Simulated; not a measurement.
# Timings for Sn8S15: PBE, HSE06 and more

The system is a supercell of composition Sn8S15 with a charge of +1 per cell. A run at the HSE06 level (23 atoms, 1×1×1 shifted k mesh) took 67 s, on 8 threads of an Arm Neoverse V1, building on an earlier run. Every run below took under five minutes.

Cell: 23 atoms, edges of 7.264, 7.264 and 11.402 Å, angles of 90°, 90° and 120°, 22.65 Å³ per atom. Single points with forces, computed with an electronic-structure code. Settings: a 1×1×1 shifted k mesh; spin-polarised; total moment held. Hardware for each run: 8 threads of an Arm Neoverse V1.
- PBE (plane waves to 550 eV with PAW (an earlier set)): 8.2 s; gap 0.37 eV, largest force 0.013 eV/Å, net moment 1.00 μB
- r²SCAN (plane waves to 500 eV with PAW (an earlier set)): 12 s; gap 0.68 eV, largest force 0.364 eV/Å, net moment 1.00 μB
- HSE06 (plane waves to 420 eV with PAW (an earlier set); started from an earlier run; also populations, field gradients and analysis of states): 67 s; largest force 0.528 eV/Å

No ratio to PBE is drawn for r²SCAN or HSE06, since the runs differ in settings. At one k point in this cell, the results of HSE06 may be off.

The HSE06 run was launched with `dft run input.yaml --threads 8 --pin off --max-ram 18841MiB --backend cpu --events-out ev --progress --plain --runs-dir out`.

Each time is the wall time of a single run on a shared host, where other jobs can slow it. The times of the program are those of a development build of December 2026. With spin, its times can include a search for a lower state. Gaps lie between the cell's highest filled and lowest empty level on the k mesh. The 1×1×1 mesh is coarse, and a denser one would cost more. The results hold for the settings shown, and need not be converged.
